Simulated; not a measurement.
# Timings for Si48C46P: r²SCAN and HSE06

The system is a supercell of composition Si48C46P with a charge of −1 per cell. A run at the HSE06 level (95 atoms, 1×1×1 shifted k mesh) took 52 s, on one NVIDIA H100 GPU and 4 threads of an AMD EPYC 7R13 (Zen 3).

Cell: 95 atoms, edges of 9.234, 10.663 and 10.076 Å, angles of 90°, 10.44 Å³ per atom. Single points with forces, populations and analysis of states, run with an electronic-structure code. Settings: a 1×1×1 shifted k mesh; spin-polarised; symmetry off. Each one ran with one NVIDIA H100 GPU and 4 threads of an AMD EPYC 7R13 (Zen 3).

| Method | Basis | Gap (eV) | Largest force (eV/Å) | Net moment (μB) | Wall time | Notes |
| --- | --- | --- | --- | --- | --- | --- |
| r²SCAN | PAW, 500 eV | 0.65 | 0.201 | 2.00 | 13 s | also fields on a grid |
| HSE06 | PAW, 420 eV | – | 0.149 | – | 52 s |  |

No cost ratio is given, since the runs differ in settings. At one k point in this cell, the results of HSE06 may be off.

The HSE06 run was launched with `dft run in.yaml --threads 4 --pin off --max-ram 42750MiB --runs-dir r --events-out ev --progress --plain --backend cuda --devices 0, --max-vram 37GiB`.

Each time is the wall time of a single run on a host shared with other jobs, which makes it rough. Other jobs may have used the GPU too. The program was a development build of December 2026, and later builds may differ in speed. With spin, its times can include a search for a lower state. Gaps lie between the cell's highest filled and lowest empty level on the k mesh. The results hold for the settings shown, and need not be converged.
